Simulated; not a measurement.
# How long does CCSD(T) take for CH7Si2?

CH7Si2 has 10 atoms, and is taken here with a charge of −1 and with spin multiplicity 1. A run at the CCSD(T)/def2-TZVPPD level (252 basis functions) needed 10 min, on 2 threads of an Arm Neoverse V1.

Neighbour distances: Si–Si 2.35 Å, Si–C 1.91 Å, Si–H 1.51 to 1.54 Å, C–H 1.09 to 1.10 Å. Single points, run with an electronic-structure code. Settings: def2-TZVPPD (252 functions). Hardware for each run: 2 threads of an Arm Neoverse V1.

| Method | Energy (hartree) | Correlation energy (hartree) | HOMO–LUMO gap (eV) | Wall time | Notes |
| --- | --- | --- | --- | --- | --- |
| PBE-D4 | −620.99112 | – | – | 3.7 s |  |
| r²SCAN-D4 | −621.26767 | – | – | 7.0 s |  |
| B3LYP-D4 | −621.41500 | – | – | 4.6 s |  |
| PBE0-D4 | −621.05684 | – | 4.26 | 4.6 s |  |
| ωB97M-V | −621.26246 | – | – | 17 s |  |
| CCSD(T) | −620.35993 | −0.53449 | – | 10 min | 11 frozen orbitals |

At the same numerical settings on the same kind of machine, r²SCAN-D4 took about 1.9 times as long as PBE-D4, ωB97M-V about 4.6 times and CCSD(T) about 170 times.

The CCSD(T) run was launched with `dft run in.yaml --threads 2 --pin off --events-out ev --progress --plain --max-ram 4352MiB`.

Each time is the wall time of a single run on a host shared with other jobs, which makes it rough. The times of the program are those of a development build of December 2026. Unless noted, its times include a search for a lower state from other starts. Results belong to these settings; their convergence is not shown here.
